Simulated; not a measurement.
# How long does CCSD(T) take for CH3ClSSi?

CH3ClSSi has 7 atoms, and is taken here with a charge of +1 and with spin multiplicity 2. A run at the CCSD(T)/def2-QZVPP level (357 basis functions) finished in 33 s, on one NVIDIA H100 GPU and 2 threads of an AMD EPYC 7R13 (Zen 3). Every run below took under a minute.

Neighbour distances: Si–Cl 2.10 Å, Si–S 2.12 Å, C–S 1.81 Å, C–H 1.09 Å. Single points, computed with an electronic-structure code. Settings: unrestricted.

| Method | Basis | Energy (hartree) | Correlation energy (hartree) | Wall time | Hardware | Notes |
| --- | --- | --- | --- | --- | --- | --- |
| PBE-D4 | def2-TZVPP (199 functions) | −1187.01573 | – | 7.0 s | 2 threads, AMD EPYC 7R13 (Zen 3) |  |
| r²SCAN-D4 | def2-TZVPP (199 functions) | −1187.45730 | – | 12 s | 2 threads, AMD EPYC 7R13 (Zen 3) |  |
| B3LYP-D4 | def2-TZVPP (199 functions) | −1187.62483 | – | 14 s | 2 threads, AMD EPYC 7R13 (Zen 3) |  |
| PBE0-D4 | def2-TZVPP (199 functions) | −1187.10651 | – | 10 s | 2 threads, AMD EPYC 7R13 (Zen 3) |  |
| ωB97M-V | def2-TZVPP (199 functions) | −1187.47306 | – | 40 s | 2 threads, AMD EPYC 7R13 (Zen 3) |  |
| B2PLYP | def2-TZVPP (199 functions) | −1187.14587 | – | 17 s | 2 threads, AMD EPYC 7R13 (Zen 3) | 16 frozen orbitals |
| CCSD(T) | def2-TZVPP (199 functions) | −1186.05857 | −0.69498 | 4.9 s | 1 × NVIDIA H100 + 2 threads, AMD EPYC 7R13 (Zen 3) | 16 frozen orbitals |
| CCSD(T) | def2-QZVPP (357 functions) | −1186.14258 | −0.74471 | 33 s | 1 × NVIDIA H100 + 2 threads, AMD EPYC 7R13 (Zen 3) | 16 frozen orbitals |

No ratio to PBE-D4/def2-TZVPP is drawn for the higher levels, because of different hardware or settings or searches for a lower state.

The CCSD(T)/def2-QZVPP run was launched with `dft run in.yaml --threads 2 --pin off --events-out ev --progress --plain --max-ram 22528MiB --backend cuda --devices 0, --max-vram 18GiB`.

Times are wall-clock times, each measured once on a host shared with other jobs, which makes it rough. Other jobs may have used the GPU too. The program was a development build of December 2026, and later builds may differ in speed. Unless noted, its times include a search for a lower state from other starts. The results hold for the settings shown, and need not be converged.
